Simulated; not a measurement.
# How long does r²SCAN take for C3H2SZn?

C3H2SZn (SMILES S=C=C=[CH][ZnH]) has 7 atoms, and is taken here as neutral and with spin multiplicity 1. A run at the r²SCAN-D4/def2-SVP level (101 basis functions) finished in 3.3 s, on 2 threads of an Intel Xeon at 2.5 GHz (Skylake/Cascade Lake). Every run below took under ten seconds.

Neighbour distances include: Zn–C 2.01 Å, C–S 1.58 Å, C–C 1.26 to 1.32 Å, Zn–H 1.52 Å. Single points, computed with an electronic-structure code. Each run used 2 threads of an Intel Xeon at 2.5 GHz (Skylake/Cascade Lake).

| Method | Basis | Energy (hartree) | HOMO–LUMO gap (eV) | Wall time | Notes |
| --- | --- | --- | --- | --- | --- |
| r²SCAN-D4 | def2-SVP (101 functions) | −2292.42650 | 1.13 | 3.3 s | no search from other starts |
| HF | STO-3G (44 functions) | −2263.59827 | – | 3.3 s |  |

No ratio is drawn from the two times, since the runs differ in settings.

The r²SCAN-D4/def2-SVP run was launched with `dft run input.yaml --threads 2 --pin off --max-ram 4350MiB --events-out events.jsonl --progress --plain --runs-dir runs`.

Times are wall-clock times, each measured once on a host shared with other jobs, which makes it rough. The times of the program are those of a development build of December 2026. Unless noted, its times include a search for a lower state from other starts. Results belong to these settings; their convergence is not shown here.
